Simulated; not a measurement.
How long does G₀W₀@PBE take for ScTlSe2?

The system is a crystal of composition ScTlSe2. A run at the G₀W₀@PBE level (4 atoms, 4×4×4 k mesh) took 25 min, on 2 threads of an Intel Xeon Platinum 8488C (Sapphire Rapids).

Cell: 4 atoms, space group R-3m, edges of 8.039 Å, angles of 28.5°, 26.17 Å³ per atom. Single points, run with an electronic-structure code. Settings: plane waves to 420 eV with PAW; no spin polarisation.

Method      k mesh  Gap (eV)  Pressure (GPa)  Largest force (eV/Å)  Wall time  Hardware                                                Notes
PBE         6×6×6   0.59      0.7             0.052                 1.9 s      4 threads, Arm Neoverse V1                              also forces and stress
HSE06       4×4×4   1.06      0.1             0.058                 28 s       4 threads, Arm Neoverse V1                              also forces and stress
G₀W₀@HSE06  4×4×4   1.35      –               –                     13 min     2 threads, Intel Xeon Platinum 8488C (Sapphire Rapids)  393 empty bands; screening to 140 eV; contour deformation
G₀W₀@PBE    4×4×4   1.19      –               –                     25 min     2 threads, Intel Xeon Platinum 8488C (Sapphire Rapids)  723 empty bands; screening to 210 eV; contour deformation

No ratio to PBE is drawn for HSE06, G₀W₀@HSE06 or G₀W₀@PBE, since the runs differ in hardware or settings. The 1.35 eV of G₀W₀@HSE06 is a quasiparticle gap; its starting point has 1.06 eV.

Starting cell: 4 atoms, space group R-3m, edges of 8.027 Å, angles of 28.6°, 26.22 Å³ per atom. Relaxations of cell and atoms, computed with an electronic-structure code. Settings: no spin polarisation.

Method  Basis        k mesh    Relaxed volume (Å³/atom)  Gap (eV)  Wall time  Hardware
PBE     PAW, 420 eV  12×12×12  26.58                     0.64      2.5 min    1 thread, Arm Neoverse V2
r²SCAN  PAW, 500 eV  8×8×8     26.16                     0.90      50 s       1 thread, Intel Xeon 6975P-C (Granite Rapids)

No ratio is drawn from the two times, since the runs differ in hardware and settings.

The G₀W₀@PBE run was launched with:
    dft run input.yaml --threads 2 --pin off --max-ram 3686MiB --backend cpu --events-out ev --progress --plain --runs-dir out

Each time is the wall time of a single run on a shared host, where other jobs can slow it. The program was a development build of December 2026, and later builds may differ in speed. Gaps are read on the k mesh, which can miss the band edges. Results belong to these settings; their convergence is not shown here.
